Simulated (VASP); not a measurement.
# W4Mo: results and run times by method

The system is a crystal of composition W4Mo. A run at the r²SCAN level (5 atoms, 12×12×12 k mesh) finished in 2.3 h in VASP, with 1 MPI rank on an AMD EPYC (Zen 5).

Cell: 5 atoms, space group Fmmm, edges of 11.473, 11.363 and 2.751 Å, angles of 85.4°, 80.8° and 13.8°, 16.06 Å³ per atom. Single points with forces and stress, run with VASP 6.6.1. Settings: a 12×12×12 k mesh; no spin polarisation. Each one ran with 1 MPI rank on an AMD EPYC (Zen 5).
- PBE (plane waves to 500 eV with PAW (Mo_sv, W_sv)): 51 min; no gap, pressure 0.5 GPa, largest force 0.001 eV/Å
- r²SCAN (plane waves to 550 eV with PAW (Mo_sv, W_sv); also fields on a grid): 2.3 h; no gap, pressure −2.8 GPa, largest force 0.047 eV/Å

No cost ratio is given, since the runs differ in settings. The time of r²SCAN includes a first step with PBE, which took 32 min.

Each step of the r²SCAN run was launched with `mpirun -np 1 vasp_std > vasp.out`.

Each time is the wall time of a single run on a shared host, where other jobs can slow it. The results hold for the settings shown, and need not be converged.
